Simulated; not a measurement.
# The cost of calculations on KGa47N48

The system is a supercell of composition KGa47N48 with a charge of −2 per cell. A run at the HSE06 level (96 atoms, 1×1×1 shifted k mesh) needed 52 s, on one NVIDIA GB300 GPU and 8 threads of an Arm Neoverse V2. Every run below took under five minutes.

Cell: 96 atoms, edges of 9.548, 11.025 and 10.371 Å, angles of 90°, 11.37 Å³ per atom. Single points with forces, populations and analysis of states, run with an electronic-structure code. Settings: a 1×1×1 shifted k mesh; no spin polarisation; symmetry off.

| Method | Basis | Gap (eV) | Largest force (eV/Å) | Wall time | Hardware |
| --- | --- | --- | --- | --- | --- |
| LDA | PAW, 420 eV | 2.14 | 0.100 | 9.5 s | 1 × NVIDIA H100 + 4 threads, AMD EPYC 7R13 (Zen 3) |
| PBE | PAW, 420 eV | 2.16 | 0.063 | 9.8 s | 1 × NVIDIA H100 + 4 threads, AMD EPYC 7R13 (Zen 3) |
| r²SCAN | PAW, 500 eV | 2.55 | 0.084 | 13 s | 1 × NVIDIA H100 + 4 threads, AMD EPYC 7R13 (Zen 3) |
| HSE06 | PAW, 420 eV | 3.49 | 0.075 | 52 s | 1 × NVIDIA GB300 + 8 threads, Arm Neoverse V2 |
| PBE0 | PAW, 420 eV | 4.23 | 0.076 | 85 s | 1 × NVIDIA H100 + 4 threads, AMD EPYC 7R13 (Zen 3) |

No ratio to PBE is drawn for r²SCAN, HSE06 or PBE0, because of different hardware or settings or a GPU on a shared host. The gap is 1.33 eV wider with HSE06 than with PBE.

Starting cell: 96 atoms, edges of 9.548, 11.025 and 10.371 Å, angles of 90°, 11.37 Å³ per atom. Its atoms' positions may differ from those above. Relaxation of the atoms, computed with an electronic-structure code. Further output: populations and analysis of states. Settings: plane waves to 420 eV with PAW; a 1×1×1 shifted k mesh; no spin polarisation; symmetry off. HSE06 took 76 s on one NVIDIA GB300 GPU and 8 threads of an Arm Neoverse V2. Result: gap 3.49 eV.

The HSE06 (single point) run was launched with `dft run in.yaml --threads 8 --pin off --max-ram 118750MiB --runs-dir r --events-out ev --progress --plain --backend cuda --devices 0,`.

Times are wall-clock times, each measured once on a host shared with other jobs, which makes it rough. Other jobs may have used the GPU too. The times of the program are those of a development build of December 2026. Gaps lie between the cell's highest filled and lowest empty level on the k mesh. The results hold for the settings shown, and need not be converged.
